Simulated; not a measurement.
# Timings for CuSiNH3Cl: r²SCAN, CCSD(T) and more

CuSiNH3Cl has 7 atoms, and is taken here as neutral and with spin multiplicity 1. A run at the CCSD(T)/def2-SVP level (96 basis functions) finished in 30 s, on 1 thread of an Intel Xeon at 2.5 GHz (Skylake/Cascade Lake). Every run below took under a minute.

Neighbour distances include: Cu–Cl 2.32 Å, Si–Cl 2.22 Å, Si–N 1.70 Å, Cu–H 1.49 Å. Single points, run with an electronic-structure code. Hardware for each run: 1 thread of an Intel Xeon at 2.5 GHz (Skylake/Cascade Lake).

| Method | Basis | Energy (hartree) | Correlation energy (hartree) | Wall time | Notes |
| --- | --- | --- | --- | --- | --- |
| MP2 | def2-TZVPP (221 functions) | −2445.03876 | −1.40279 | 25 s | 16 frozen orbitals |
| CCSD(T) | def2-SVP (96 functions) | −2443.89768 | −0.82269 | 30 s | 16 frozen orbitals |

No ratio is drawn from the two times, since the runs differ in settings.

Another geometry was used too. Neighbour distances include: Cu–Cl 2.16 Å, Si–Cl 2.13 Å, Si–N 1.70 Å, Cu–H 1.45 Å. Single point, computed with an electronic-structure code. Settings: def2-SVP (96 functions); no search from other starts. r²SCAN-D4 took 6.3 s on 1 thread of an Intel Xeon at 2.5 GHz (Skylake/Cascade Lake). Result: energy −2446.18632 hartree.

The CCSD(T)/def2-SVP run was launched with `dft run input.yaml --threads 1 --pin off --max-ram 2610MiB --events-out events.jsonl --progress --plain --runs-dir runs`.

Times are wall-clock times, each measured once on a shared host, where other jobs can slow it. The program was a development build of December 2026, and later builds may differ in speed. Unless noted, its times include a search for a lower state from other starts. The results hold for the settings shown, and need not be converged.
